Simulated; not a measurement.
# Timings for CH7GeMgS: HF and r²SCAN

CH7GeMgS has 11 atoms, and is taken here with a charge of +1 and with spin multiplicity 1. A run at the r²SCAN-D4/def2-SVP level (117 basis functions) needed 2.7 s, on 2 threads of an Intel Xeon at 2.7 GHz.

Neighbour distances include: Ge–S 2.27 Å, Mg–S 2.53 Å, Mg–C 2.58 Å, Ge–H 1.63 Å. Single points, run with an electronic-structure code. Each run used 2 threads of an Intel Xeon at 2.7 GHz.

| Method | Basis | Energy (hartree) | Wall time | Notes |
| --- | --- | --- | --- | --- |
| r²SCAN-D4 | def2-SVP (117 functions) | −2716.77147 | 2.7 s | no search from other starts |
| HF | STO-3G (48 functions) | −2683.38034 | 0.41 s |  |

No cost ratio is given, since the runs differ in settings.

The r²SCAN-D4/def2-SVP run was launched with `dft run input.yaml --threads 2 --pin off --max-ram 4350MiB --events-out events.jsonl --progress --plain --runs-dir runs`.

Each time is the wall time of a single run on a shared host, where other jobs can slow it. The program was a development build of December 2026, and later builds may differ in speed. Unless noted, its times include a search for a lower state from other starts. The results hold for the settings shown, and need not be converged.
